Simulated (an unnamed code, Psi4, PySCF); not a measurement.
# The cost of calculations on C7H16

C7H16 (SMILES CCCC(C)(C)C) has 23 atoms, and is taken here as neutral and with spin multiplicity 1. A run at the CCSD(T)/def2-TZVPP level (441 basis functions) finished in 12 s in the unnamed code, on one NVIDIA H100 GPU and 4 threads of an AMD EPYC 7R13 (Zen 3).

Neighbour distances: C–C 1.52 to 1.54 Å, C–H 1.09 to 1.10 Å. Single points, computed with the unnamed code. Each one ran with one NVIDIA H100 GPU and 4 threads of an AMD EPYC 7R13 (Zen 3).

| Method | Basis | Energy (hartree) | Correlation energy (hartree) | HOMO–LUMO gap (eV) | Dipole (D) | Wall time | Notes |
| --- | --- | --- | --- | --- | --- | --- | --- |
| PBE-D4 | def2-TZVPP (441 functions) | −276.10402 | – | 7.52 | 0.07 | 2.6 s | also forces |
| r²SCAN-D4 | def2-TZVPP (441 functions) | −276.31997 | – | 8.45 | 0.08 | 2.9 s | also forces |
| B3LYP-D4 | def2-TZVPP (441 functions) | −276.53765 | – | 9.11 | 0.08 | 3.3 s | also forces |
| PBE0-D4 | def2-TZVPP (441 functions) | −276.16193 | – | 9.62 | – | 2.6 s |  |
| ωB97X-V | def2-TZVPP (441 functions) | −276.42258 | – | 13.81 | – | 3.2 s |  |
| B2PLYP | def2-TZVPP (441 functions) | −276.21827 | – | – | – | 3.1 s | 7 frozen orbitals |
| MP2 | def2-QZVPP (879 functions) | −275.83947 | −1.32540 | – | – | 4.9 s | 7 frozen orbitals |
| CCSD(T) | def2-TZVPP (441 functions) | −275.88155 | −1.38053 | – | – | 12 s | 7 frozen orbitals |

No ratio to PBE-D4/def2-TZVPP is drawn for the higher levels, because of different settings or a GPU on a shared host.

Another geometry was used too. Neighbour distances: C–C 1.52 to 1.84 Å, C–H 1.09 to 1.10 Å. The geometry need not be a minimum. Single points, run with the unnamed code. Settings: def2-mTZVP (181 functions). Hardware for each run: 4 threads of an Arm Neoverse V2.

| Method | Energy (hartree) | Correlation energy (hartree) | Dipole (D) | Wall time | Notes |
| --- | --- | --- | --- | --- | --- |
| wPBEh | −276.10854 | – | 0.09 | 6.9 s | unrestricted; also forces |
| HF | −274.43183 | – | – | 1.1 s |  |
| RPA@PBE | −275.99843 | −1.62535 | – | 5.4 s | 7 frozen orbitals |

With matching settings and hardware, RPA@PBE took about 4.9 times as long as HF.

Neighbour distances: C–C 1.52 to 1.54 Å, C–H 1.09 to 1.10 Å. Single points, run with Psi4 1.11. Settings: def2-SVP (178 functions).

| Method | Energy (hartree) | Correlation energy (hartree) | HOMO–LUMO gap (eV) | Dipole (D) | Hardware | Notes |
| --- | --- | --- | --- | --- | --- | --- |
| PBE | −275.78003 | – | 7.99 | 0.07 | 1 thread, Intel Xeon Platinum 8259CL (Cascade Lake) | also forces |
| r²SCAN | −276.00716 | – | 8.89 | 0.07 | 1 thread, Intel Xeon Platinum 8259CL (Cascade Lake) | also forces |
| HF | −274.20641 | – | 16.45 | 0.07 | 1 thread, Intel Xeon Platinum 8259CL (Cascade Lake) | also forces |
| B3LYP | −276.19498 | – | 9.66 | 0.07 | 1 thread, Intel Xeon Platinum 8223CL (Skylake/Cascade Lake) |  |
| DSD-PBEP86 | −275.55283 | – | – | – | 1 thread, Intel Xeon Platinum 8581C (Emerald Rapids) | 7 frozen orbitals; density fitting for correlation |
| MP2 | −275.23260 | −1.02619 | – | – | 1 thread, Intel Xeon Platinum 8259CL (Cascade Lake) | 7 frozen orbitals; density fitting for correlation |

Another geometry was used too. Neighbour distances: C–C 1.52 to 1.54 Å, C–H 1.09 Å. TDDFT calculations with polarisability, computed with PySCF 2.14.0 (with in-house routines). Settings: density fitting. Each run used 1 thread of an Intel Xeon Platinum 8259CL (Cascade Lake).

| Method | Basis | Lowest singlet excitation (eV) | HOMO–LUMO gap (eV) | Notes |
| --- | --- | --- | --- | --- |
| B97-D | 6-31G* (130 functions) | 8.74 | 8.69 | 6 singlets and 2 triplets; continuum solvent, water |
| PBE0 | def2-SVPD (268 functions) | 8.18 | 9.24 | 6 singlets and 2 triplets |

The CCSD(T)/def2-TZVPP run was launched with `dft run in.yaml --threads 4 --pin off --events-out ev --progress --plain --max-ram 41984MiB --backend cuda --devices 0, --max-vram 37GiB`.

Each time is the wall time of a single run on a host shared with other jobs, which makes it rough. Other jobs may have used the GPU too. The unnamed code was a development build of December 2026, and later builds may differ in speed. Unless noted, its times include a search for a lower state from other starts. Results belong to these settings; their convergence is not shown here.
